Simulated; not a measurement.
# C2HBrO: results and run times by method

C2HBrO has 5 atoms, and is taken here as neutral and with spin multiplicity 3, which need not be its ground state. A run at the PBE0-DH/def2-TZVPP level (155 basis functions) finished in 4.4 s, on 2 threads of an Arm Neoverse V2. Every run below took under ten seconds.

Neighbour distances: C–Br 1.88 Å, C–O 1.16 Å, C–C 1.31 Å, C–H 1.08 Å. Single points, run with an electronic-structure code. Settings: unrestricted. Hardware for each run: 2 threads of an Arm Neoverse V2.

| Method | Basis | Energy (hartree) | Dipole (D) | Wall time | Notes |
| --- | --- | --- | --- | --- | --- |
| r²SCAN0 | pcseg-2 (147 functions) | −2726.02981 | 1.79 | 9.0 s | also forces |
| PBE0-DH | def2-TZVPP (155 functions) | −2725.55724 | – | 4.4 s | 12 frozen orbitals; density fitting |

No ratio is drawn from the two times, since the runs differ in settings.

The PBE0-DH/def2-TZVPP run was launched with `dft run in.yaml --threads 2 --pin off --events-out ev --progress --plain --max-ram 4352MiB`.

Times are wall-clock times, each measured once on a host shared with other jobs, which makes it rough. The program was a development build of December 2026, and later builds may differ in speed. Unless noted, its times include a search for a lower state from other starts. The results hold for the settings shown, and need not be converged.
